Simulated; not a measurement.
What HF and r²SCAN cost for C5H6B2O

C5H6B2O (SMILES BC1=CBC=C1C=O) has 14 atoms, and is taken here as neutral and with spin multiplicity 1. A run at the r²SCAN-D4/def2-SVP level (142 basis functions) took 2.9 s, on 2 threads of an Intel Xeon Platinum 8488C (Sapphire Rapids). Every run below took under ten seconds.

Neighbour distances include: C–O 1.21 Å, C–C 1.35 to 1.51 Å, B–C 1.54 to 1.57 Å, C–H 1.08 to 1.10 Å. Single points, computed with an electronic-structure code. Each run used 2 threads of an Intel Xeon Platinum 8488C (Sapphire Rapids).

Method     Basis                     Energy (hartree)  HOMO–LUMO gap (eV)  Wall time  Notes
r²SCAN-D4  def2-SVP (142 functions)  −318.53391        1.25                2.9 s      no search from other starts
HF         STO-3G (46 functions)     −312.99478        –                   0.30 s

No cost ratio is given, since the runs differ in settings.

The r²SCAN-D4/def2-SVP run was launched with:
    dft run input.yaml --threads 2 --pin off --max-ram 5220MiB --events-out events.jsonl --progress --plain --runs-dir runs

Times are wall-clock times, each measured once on a host shared with other jobs, which makes it rough. The program was a development build of December 2026, and later builds may differ in speed. Unless noted, its times include a search for a lower state from other starts. The results hold for the settings shown, and need not be converged.
